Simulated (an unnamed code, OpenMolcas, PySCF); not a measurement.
What PBE and CCSDT(Q) cost for GaBr

GaBr (SMILES [Ga][Br]) has 2 atoms, and is taken here as neutral and with spin multiplicity 3, which need not be its ground state. A run at the CCSDT(Q)/aug-cc-pVDZ level (72 basis functions) finished in 99 s in the unnamed code, on 1 thread of an Arm Neoverse N1. Every run below took under ten minutes.

Neighbour distances: Ga–Br 2.37 Å. Single points, computed with the unnamed code. Settings: unrestricted.

Method   Basis                        Energy (hartree)  Correlation energy (hartree)  Wall time  Hardware                   Notes
PBE      aug-cc-pVTZ (118 functions)  −4498.35758       –                             48 s       1 thread, Arm Neoverse V1
revPBE   aug-cc-pVTZ (118 functions)  −4498.67757       –                             44 s       1 thread, Arm Neoverse V1
r²SCAN   aug-cc-pVTZ (118 functions)  −4499.00992       –                             2.0 min    1 thread, Arm Neoverse V1
HF       aug-cc-pVTZ (118 functions)  −4495.73270       –                             11 s       1 thread, Arm Neoverse V1
B3LYP    aug-cc-pVTZ (118 functions)  −4499.11368       –                             29 s       1 thread, Arm Neoverse V1
PBE0     aug-cc-pVTZ (118 functions)  −4498.48753       –                             27 s       1 thread, Arm Neoverse V1
ωB97M-V  aug-cc-pVTZ (118 functions)  −4498.78713       –                             2.4 min    1 thread, Arm Neoverse V1
B2PLYP   aug-cc-pVTZ (118 functions)  −4498.25499       –                             26 s       1 thread, Arm Neoverse V1  18 frozen orbitals
MP2      aug-cc-pVTZ (118 functions)  −4496.06488       −0.33218                      11 s       1 thread, Arm Neoverse V1  18 frozen orbitals
RPA@PBE  aug-cc-pVTZ (118 functions)  −4496.25172       −0.55981                      68 s       1 thread, Arm Neoverse V1  18 frozen orbitals
CCSD(T)  aug-cc-pVTZ (118 functions)  −4496.09519       −0.36249                      62 s       1 thread, Arm Neoverse V1  18 frozen orbitals
full CI  STO-3G (36 functions)        −4445.73172       –                             6.6 s      1 thread, Arm Neoverse V2  18 frozen orbitals

No ratio to PBE/aug-cc-pVTZ is drawn for the higher levels, because of different hardware or settings or searches for a lower state. MP2/aug-cc-pVTZ gives 92 % of the correlation energy of CCSD(T)/aug-cc-pVTZ.

The geometry is the same as above. Single points, run with PySCF 2.14.0. Settings: unrestricted.

Method  Basis                        Energy (hartree)  Correlation energy (hartree)  Dipole (D)  Hardware                   Notes
PBE     aug-cc-pVTZ (118 functions)  −4498.35758       –                             1.07        1 thread, Arm Neoverse V2
r²SCAN  aug-cc-pVTZ (118 functions)  −4499.00992       –                             1.46        1 thread, Arm Neoverse V2
PBE0    aug-cc-pVTZ (118 functions)  −4498.48753       –                             1.43        1 thread, Arm Neoverse V2
B2PLYP  aug-cc-pVTZ (118 functions)  −4498.25499       –                             –           1 thread, Arm Neoverse V2  18 frozen orbitals
MP2     STO-3G (36 functions)        −4445.49247       −0.02525                      –           1 thread, Arm Neoverse V1  18 frozen orbitals

⟨S²⟩ of the unrestricted determinant reaches 2.32, against 2.00 for a pure spin state.

Another geometry was used too. Neighbour distances: Ga–Br 2.42 Å. Single points, computed with the unnamed code. Settings: aug-cc-pVDZ (72 functions); unrestricted. Each one ran with 1 thread of an Arm Neoverse N1.

Method    Energy (hartree)  Correlation energy (hartree)  Wall time  Notes
PBE       −4498.21810       –                             23 s
CCSDT(Q)  −4495.75539       −0.16929                      99 s       28 frozen orbitals

No cost ratio is given, because of searches for a lower state.

Neighbour distances: Ga–Br 2.37 Å. Single points, run with OpenMolcas 26.06. Each one ran with 1 thread of an Arm Neoverse V2.

Method   Basis                        Energy (hartree)  Dipole (D)  Notes
PBE      aug-cc-pVTZ (118 functions)  −4498.35758       1.07        unrestricted
r²SCAN   aug-cc-pVTZ (118 functions)  −4499.00991       1.46        unrestricted
HF       aug-cc-pVTZ (118 functions)  −4495.73270       2.23        unrestricted
B3LYP    aug-cc-pVTZ (118 functions)  −4499.11368       1.24        unrestricted
CCSD(T)  ANO-R1 (78 functions)        −4547.57448       –           18 frozen orbitals; restricted open-shell; sfX2C

The CCSDT(Q)/aug-cc-pVDZ run was launched with:
    dft run in.yaml --threads 1 --pin off --events-out ev --progress --plain --max-ram 2393MiB

Each time is the wall time of a single run on a shared host, where other jobs can slow it. The unnamed code was a development build of December 2026, and later builds may differ in speed. Unless noted, its times include a search for a lower state from other starts. The results hold for the settings shown, and need not be converged.
